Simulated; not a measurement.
Timings for C2H4OSSi: PBE, CCSD(T) and more

C2H4OSSi (SMILES O[SiH]1C=C1S) has 9 atoms, and is taken here as neutral and with spin multiplicity 1. A run at the CCSD(T)/def2-TZVPP level (233 basis functions) took 77 s, on 4 threads of an Arm Neoverse V2. Every run below took under five minutes.

Neighbour distances include: Si–O 1.64 Å, C–S 1.71 Å, Si–C 1.78 to 1.80 Å, C–C 1.35 Å. Single points, run with an electronic-structure code. Hardware for each run: 4 threads of an Arm Neoverse V2.

Method     Basis                       Energy (hartree)  Correlation energy (hartree)  HOMO–LUMO gap (eV)  Dipole (D)  Wall time  Notes
PBE-D4     def2-TZVPP (233 functions)  −841.11156        –                             4.66                1.76        1.9 s      also forces
r²SCAN-D4  def2-TZVPP (233 functions)  −841.47116        –                             5.07                1.81        3.9 s      also forces
PBE0-D4    def2-TZVPP (233 functions)  −841.17513        –                             6.70                –           2.3 s
ωB97M-V    def2-TZVPP (233 functions)  −841.50890        –                             10.85               1.76        8.5 s      also forces
ωB97X-V    def2-TZVPP (233 functions)  −841.44627        –                             11.10               –           6.0 s
B2PLYP     def2-TZVPP (233 functions)  −841.23904        –                             –                   –           4.1 s      13 frozen orbitals
MP2        def2-QZVPP (431 functions)  −840.39897        −0.90460                      –                   –           14 s       13 frozen orbitals
CCSD(T)    def2-TZVPP (233 functions)  −840.38283        −0.91586                      –                   –           77 s       13 frozen orbitals

With matching settings and hardware, r²SCAN-D4/def2-TZVPP took about 2.0 times as long as PBE-D4/def2-TZVPP, and ωB97M-V/def2-TZVPP about 4.4 times. No ratio to PBE-D4/def2-TZVPP is drawn for the other higher levels, since the runs differ in settings.

The CCSD(T)/def2-TZVPP run was launched with:
    dft run in.yaml --threads 4 --pin off --events-out ev --progress --plain --max-ram 10444MiB

Each time is the wall time of a single run on a shared host, where other jobs can slow it. The times of the program are those of a development build of December 2026. Unless noted, its times include a search for a lower state from other starts. Results belong to these settings; their convergence is not shown here.
